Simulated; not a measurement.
# What LDA and CCSD(T) cost for C2H5AlClN

C2H5AlClN (SMILES [CH3][AlH][C](=N)Cl) has 10 atoms, and is taken here as neutral and with spin multiplicity 1. A run at the CCSD(T)/def2-TZVPP level (247 basis functions) finished in 42 s, on 4 threads of an Intel Xeon Platinum 8581C (Emerald Rapids). Every run below took under a minute.

Neighbour distances include: C–Cl 1.78 Å, Al–C 1.94 to 1.99 Å, C–N 1.26 Å, Al–H 1.59 Å. Single points, computed with an electronic-structure code. Hardware for each run: 4 threads of an Intel Xeon Platinum 8581C (Emerald Rapids).

| Method | Basis | Energy (hartree) | Correlation energy (hartree) | HOMO–LUMO gap (eV) | Dipole (D) | Wall time | Notes |
| --- | --- | --- | --- | --- | --- | --- | --- |
| LDA | def2-TZVPP (247 functions) | −832.93089 | – | 3.02 | – | 0.70 s |  |
| BLYP-D4 | def2-TZVPP (247 functions) | −836.62759 | – | 3.15 | – | 1.0 s |  |
| B97M-V | def2-TZVPP (247 functions) | −836.47966 | – | 3.65 | – | 3.0 s |  |
| r²SCAN-D4 | def2-TZVPP (247 functions) | −836.52591 | – | 3.59 | 3.12 | 2.0 s | also forces |
| HSE06-D4 | def2-TZVPP (247 functions) | −836.21676 | – | 4.54 | – | 1.6 s |  |
| PBE0-D4 | def2-TZVPP (247 functions) | −836.23833 | – | 5.31 | – | 1.5 s |  |
| r²SCAN0-D4 | def2-TZVPP (247 functions) | −836.49878 | – | 5.60 | – | 2.2 s |  |
| PBE-QIDH | def2-TZVPP (247 functions) | −836.03670 | – | – | – | 2.7 s | 13 frozen orbitals |
| MP2 | def2-mTZVPP (136 functions) | −835.23353 | −0.68423 | – | – | 1.4 s | 13 frozen orbitals; also forces |
| RPA@PBE | def2-TZVPP (247 functions) | −835.84326 | −1.33450 | – | – | 2.5 s | 13 frozen orbitals |
| CCSD(T) | def2-TZVPP (247 functions) | −835.45372 | −0.88668 | – | – | 42 s | 13 frozen orbitals |

With matching settings and hardware, PBE-QIDH/def2-TZVPP took about 2.7 times as long as BLYP-D4/def2-TZVPP, RPA@PBE/def2-TZVPP about 2.5 times and CCSD(T)/def2-TZVPP about 42 times. No ratio to BLYP-D4/def2-TZVPP is drawn for r²SCAN-D4/def2-TZVPP or MP2/def2-mTZVPP, since the runs differ in settings.

The CCSD(T)/def2-TZVPP run was launched with `dft run in.yaml --threads 4 --pin off --events-out ev --progress --plain --max-ram 10444MiB`.

Each time is the wall time of a single run on a host shared with other jobs, which makes it rough. The program was a development build of December 2026, and later builds may differ in speed. Unless noted, its times include a search for a lower state from other starts. Results belong to these settings; their convergence is not shown here.
